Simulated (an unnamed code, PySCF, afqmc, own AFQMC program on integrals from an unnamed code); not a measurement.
# SiCl2F: results and run times by method

SiCl2F has 4 atoms, and is taken here as neutral and with spin multiplicity 2. A run at the CCSD(T)/def2-QZVPP level (267 basis functions) took 14 s in the unnamed code, on one NVIDIA H100 GPU and 1 thread of an AMD EPYC 7R13 (Zen 3).

Neighbour distances: Si–Cl 2.05 Å, Si–F 1.62 Å. Single points, computed with the unnamed code. Settings: unrestricted. Hardware for each run: one NVIDIA H100 GPU and 1 thread of an AMD EPYC 7R13 (Zen 3).

| Method | Basis | Energy (hartree) | Correlation energy (hartree) | Wall time | Notes |
| --- | --- | --- | --- | --- | --- |
| PBE | def2-TZVP (142 functions) | −1309.32526 | – | 1.7 s |  |
| r²SCAN | def2-TZVP (142 functions) | −1309.81869 | – | 1.6 s |  |
| B3LYP | def2-TZVP (142 functions) | −1309.98504 | – | 1.3 s |  |
| PBE0 | def2-TZVP (142 functions) | −1309.42236 | – | 1.3 s |  |
| ωB97M-V | def2-TZVP (142 functions) | −1309.85548 | – | 2.0 s |  |
| B2PLYP | def2-TZVP (142 functions) | −1309.50885 | – | 1.6 s | 16 frozen orbitals |
| CCSD(T) | def2-TZVPP (157 functions) | −1308.36640 | −0.77912 | 4.6 s | 16 frozen orbitals |
| CCSD(T) | def2-QZVPP (267 functions) | −1308.47939 | −0.85247 | 14 s | 16 frozen orbitals |
| CCSDT(Q) | def2-SVP (68 functions) | −1307.58992 | −0.56221 | 19 s | 16 frozen orbitals |

No ratio to PBE/def2-TZVP is drawn for the higher levels, because of different settings or searches for a lower state.

Another geometry was used too. Neighbour distances: Si–Cl 2.07 Å, Si–F 1.62 Å. Single points, computed with the unnamed code. Settings: def2-SVP (68 functions); unrestricted. Each one ran with 1 thread of an Arm Neoverse V2.

| Method | Energy (hartree) | Correlation energy (hartree) | Wall time | Notes |
| --- | --- | --- | --- | --- |
| PBE | −1308.76567 | – | 1.8 s |  |
| HF | −1307.02719 | – | 0.60 s |  |
| MP2 | −1307.54762 | −0.52043 | 0.72 s | 16 frozen orbitals |
| RPA@PBE | −1307.80337 | −0.81811 | 2.3 s | 16 frozen orbitals |

No ratio to PBE is drawn for MP2 or RPA@PBE, because of searches for a lower state.

Neighbour distances: Si–Cl 2.05 Å, Si–F 1.62 Å. Single point, computed with afqmc (an in-house AFQMC program). Settings: def2-SVP (68 functions); unrestricted; 25 correlated electrons; integrals made beforehand. AFQMC/HF (phaseless, with the HF trial state; statistical error 1.50 millihartree) result: energy −1307.59065 hartree.

Another geometry was used too. Neighbour distances: Si–Cl 2.01 Å, Si–F 1.62 Å. Single points, computed with PySCF 2.14.0. Settings: STO-6G (32 functions); unrestricted. Each one ran with 1 thread of an Arm Neoverse V1.

| Method | Energy (hartree) | Correlation energy (hartree) | Dipole (D) | Notes |
| --- | --- | --- | --- | --- |
| PBE | −1304.40708 | – | 2.04 |  |
| r²SCAN | −1305.02350 | – | 2.12 |  |
| B3LYP | −1305.04449 | – | 2.11 |  |
| B2PLYP | −1304.46930 | – | – | 16 frozen orbitals |
| MP2 | −1302.95965 | −0.04967 | – | 16 frozen orbitals |
| CISD | −1302.97102 | −0.06104 | – | 16 frozen orbitals |
| CCSD(T) | −1302.97529 | −0.06531 | – | 16 frozen orbitals |
| CCSDT | −1302.97601 | −0.06604 | – | 16 frozen orbitals |

CCSDT lies 0.72 millihartree below CCSD(T).

The CCSD(T)/def2-QZVPP run was launched with `dft run in.yaml --threads 1 --pin off --events-out ev --progress --plain --max-ram 15360MiB --backend cuda --devices 0, --max-vram 18GiB`.

Times are wall-clock times, each measured once on a host shared with other jobs, which makes it rough. Other jobs may have used the GPU too. The unnamed code was a development build of December 2026, and later builds may differ in speed. Unless noted, its times include a search for a lower state from other starts. The results hold for the settings shown, and need not be converged.
